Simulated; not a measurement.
# How long does RPA@PBE take for GeN2H?

GeN2H has 4 atoms, and is taken here with a charge of +1 and with spin multiplicity 1. A run at the RPA@PBE/cc-pVDZ level (60 basis functions) took 27 s, on 1 thread of an Arm Neoverse V2.

Neighbour distances: Ge–N 1.69 to 1.71 Å, N–H 1.02 Å. Single points, computed with an electronic-structure code. Each one ran with 1 thread of an Arm Neoverse V2.

| Method | Basis | Energy (hartree) | Correlation energy (hartree) | Wall time | Notes |
| --- | --- | --- | --- | --- | --- |
| LDA | cc-pVDZ (60 functions) | −2182.49688 | – | 11 s | unrestricted |
| PBE | cc-pVDZ (60 functions) | −2186.12880 | – | 18 s | unrestricted |
| r²SCAN | cc-pVDZ (60 functions) | −2186.49077 | – | 31 s | unrestricted |
| HF | cc-pVDZ (60 functions) | −2184.33909 | – | 12 s | unrestricted |
| B3LYP | cc-pVDZ (60 functions) | −2186.59648 | – | 14 s | unrestricted |
| PBE0 | cc-pVDZ (60 functions) | −2186.16312 | – | 14 s | unrestricted |
| ωB97M-V | cc-pVDZ (60 functions) | −2186.39173 | – | 58 s | unrestricted |
| PBE-QIDH | cc-pVDZ (60 functions) | −2185.71782 | – | 23 s | 16 frozen orbitals; unrestricted |
| MP2 | 6-31G* (67 functions) | −2184.37343 | −0.38702 | 0.57 s | 16 frozen orbitals; no search from other starts |
| RPA@PBE | cc-pVDZ (60 functions) | −2184.88575 | −0.63140 | 27 s | 16 frozen orbitals; unrestricted |

No ratio to PBE/cc-pVDZ is drawn for the higher levels, because of different settings or searches for a lower state. ⟨S²⟩ of the unrestricted determinant reaches 1.45, against 0.00 for a pure spin state.

The RPA@PBE/cc-pVDZ run was launched with `dft run in.yaml --threads 1 --pin off --events-out ev --progress --plain --max-ram 2393MiB`.

Each time is the wall time of a single run on a shared host, where other jobs can slow it. The times of the program are those of a development build of December 2026. Unless noted, its times include a search for a lower state from other starts. The results hold for the settings shown, and need not be converged.
